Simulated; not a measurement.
# The cost of calculations on Ga2O2

Ga2O2 has 4 atoms, and is taken here as neutral and with spin multiplicity 1. A run at the CCSD(T)/def2-TZVPP level (158 basis functions) took 28 s, on 4 threads of an Arm Neoverse V2, building on an earlier run. Every run below took under a minute.

Neighbour distances: Ga–O 2.06 Å, O–O 1.57 Å. Single points, computed with an electronic-structure code. Settings: no search from other starts; started from an earlier run. Hardware for each run: 4 threads of an Arm Neoverse V2.
- PBE-D4 (def2-TZVP, 158 functions; also forces): 1.3 s; energy −3999.49202 hartree, HOMO–LUMO gap 3.39 eV, dipole 0.93 D
- r²SCAN-D4 (def2-TZVP, 158 functions): 2.6 s; energy −4000.11240 hartree, HOMO–LUMO gap 4.04 eV
- B3LYP-D4 (def2-TZVP, 158 functions): 1.6 s; energy −4000.31835 hartree, HOMO–LUMO gap 5.32 eV
- PBE0-D4 (def2-TZVP, 158 functions): 2.0 s; energy −3999.53995 hartree, HOMO–LUMO gap 5.65 eV
- r²SCANh-D4 (def2-TZVP, 158 functions): 3.0 s; energy −4000.07490 hartree, HOMO–LUMO gap 5.02 eV
- CCSD(T) (def2-TZVPP, 158 functions; 20 frozen orbitals): 28 s; energy −3997.17406 hartree, correlation energy −0.92285 hartree

No ratio to PBE-D4/def2-TZVP is drawn for the higher levels, since the runs differ in settings.

The CCSD(T)/def2-TZVPP run was launched with `dft run in.yaml --threads 4 --pin off --events-out ev --progress --plain --max-ram 3916MiB`.

Times are wall-clock times, each measured once on a shared host, where other jobs can slow it. The times of the program are those of a development build of December 2026. The results hold for the settings shown, and need not be converged.
